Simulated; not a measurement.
LiInS2 at 5 levels of theory: results, times and hardware

The system is a crystal of composition LiInS2. A run at the G₀W₀@PBE level (4 atoms, 4×4×4 k mesh) finished in 8.5 min, on 2 threads of an AMD EPYC 9R45 (Zen 5). Every run below took under ten minutes.

Cell: 4 atoms, space group R3m, edges of 7.011 Å, angles of 33.1°, 22.88 Å³ per atom. Single points, run with an electronic-structure code. Settings: no spin polarisation.

Method       Basis        k mesh  Gap (eV)  Pressure (GPa)  Largest force (eV/Å)  Wall time  Hardware                                              Notes
r²SCAN       PAW, 500 eV  6×6×6   1.12      0.0             0.002                 8.3 s      4 threads, Intel Xeon Platinum 8259CL (Cascade Lake)  also forces, stress and fields on a grid
HSE06        PAW, 420 eV  4×4×4   1.72      −0.1            0.093                 42 s       4 threads, Intel Xeon Platinum 8259CL (Cascade Lake)  also forces, stress and fields on a grid
G₀W₀@HSE06   PAW, 420 eV  4×4×4   2.46      –               –                     3.5 min    2 threads, AMD EPYC 9R45 (Zen 5)                      344 empty bands; screening to 140 eV; contour deformation
G₀W₀@PBE     PAW, 420 eV  4×4×4   1.99      –               –                     8.5 min    2 threads, AMD EPYC 9R45 (Zen 5)                      632 empty bands; screening to 210 eV; contour deformation
G₀W₀@r²SCAN  PAW, 500 eV  4×4×4   2.17      –               –                     2.1 min    2 threads, AMD EPYC 9R45 (Zen 5)                      344 empty bands; screening to 140 eV; contour deformation

No ratio to r²SCAN is drawn for the higher levels, since the runs differ in hardware or settings. The 2.46 eV of G₀W₀@HSE06 is a quasiparticle gap; its starting point has 1.72 eV.

The G₀W₀@PBE run was launched with:
    dft run input.yaml --threads 2 --pin off --max-ram 3686MiB --backend cpu --events-out ev --progress --plain --runs-dir out

Each time is the wall time of a single run on a shared host, where other jobs can slow it. The times of the program are those of a development build of December 2026. Gaps are read on the k mesh, which can miss the band edges. The results hold for the settings shown, and need not be converged.
